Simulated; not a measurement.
# GeNH4F3 at 2 levels of theory: results, times and hardware

GeNH4F3 has 9 atoms, and is taken here as neutral and with spin multiplicity 1. A geometry optimisation at the B3LYP-D4/def2-SVP level (108 basis functions) took 17 s, on 2 threads of an AMD EPYC 9R45 (Zen 5). Every run below took under a minute.

Neighbour distances at the start: Ge–F 1.72 Å, Ge–N 1.86 Å, N–H 1.02 Å, H–H 0.72 Å. No bond of normal length joins GeNH2F3 and H2, which come within 2.03 Å. Geometry optimisation, run with an electronic-structure code. Settings: def2-SVP (108 functions). B3LYP-D4 took 17 s on 2 threads of an AMD EPYC 9R45 (Zen 5). Result: energy −2433.29891 hartree, dipole 3.32 D.

Neighbour distances at the start: Ge–F 1.73 to 1.74 Å, Ge–N 1.87 Å, N–H 1.03 Å, H–H 0.72 Å. No bond of normal length joins GeNH2F3 and H2, which come within 2.10 Å. Geometry optimisation, computed with an electronic-structure code. Settings: def2-SVP (108 functions). PBE took 14 s on 4 threads of an Arm Neoverse V1. Result: energy −2432.57481 hartree, dipole 3.25 D.

The B3LYP-D4 run was launched with `dft run input.yaml --threads 2 --pin off --max-ram 3072MiB --backend cpu --events-out ev --progress --plain --runs-dir out`.

Times are wall-clock times, each measured once on a shared host, where other jobs can slow it. The program was a development build of December 2026, and later builds may differ in speed. Unless noted, its times include a search for a lower state from other starts. Results belong to these settings; their convergence is not shown here.
